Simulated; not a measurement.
# How long does CCSD(T) take for C4H5N3Si?

C4H5N3Si (SMILES N#Cc1ccnn1[SiH3]) has 13 atoms, and is taken here as neutral and with spin multiplicity 1. A run at the CCSD(T)/def2-SVP level (141 basis functions) took 17 s, on 2 threads of an Intel Xeon 6975P-C (Granite Rapids).

Neighbour distances include: Si–N 1.80 Å, N–N 1.35 Å, C–N 1.17 to 1.38 Å, C–C 1.39 to 1.42 Å. Single points, computed with an electronic-structure code. Each run used 2 threads of an Intel Xeon 6975P-C (Granite Rapids).
- MP2 (def2-TZVPP, 329 functions; 12 frozen orbitals): 11 s; energy −608.09906 hartree, correlation energy −1.33685 hartree
- CCSD(T) (def2-SVP, 141 functions; 12 frozen orbitals): 17 s; energy −607.47874 hartree, correlation energy −1.18110 hartree

No ratio is drawn from the two times, since the runs differ in settings.

Another geometry was used too. Neighbour distances include: Si–N 1.77 Å, N–N 1.33 Å, C–N 1.15 to 1.37 Å, C–C 1.38 to 1.40 Å. Single point, computed with an electronic-structure code. Settings: def2-SVP (141 functions); no search from other starts. r²SCAN-D4 took 1.8 s on 2 threads of an Intel Xeon 6975P-C (Granite Rapids). Result: energy −608.61674 hartree, HOMO–LUMO gap 4.78 eV.

The CCSD(T)/def2-SVP run was launched with `dft run input.yaml --threads 2 --pin off --max-ram 5220MiB --events-out events.jsonl --progress --plain --runs-dir runs`.

Times are wall-clock times, each measured once on a shared host, where other jobs can slow it. The times of the program are those of a development build of December 2026. Unless noted, its times include a search for a lower state from other starts. The results hold for the settings shown, and need not be converged.
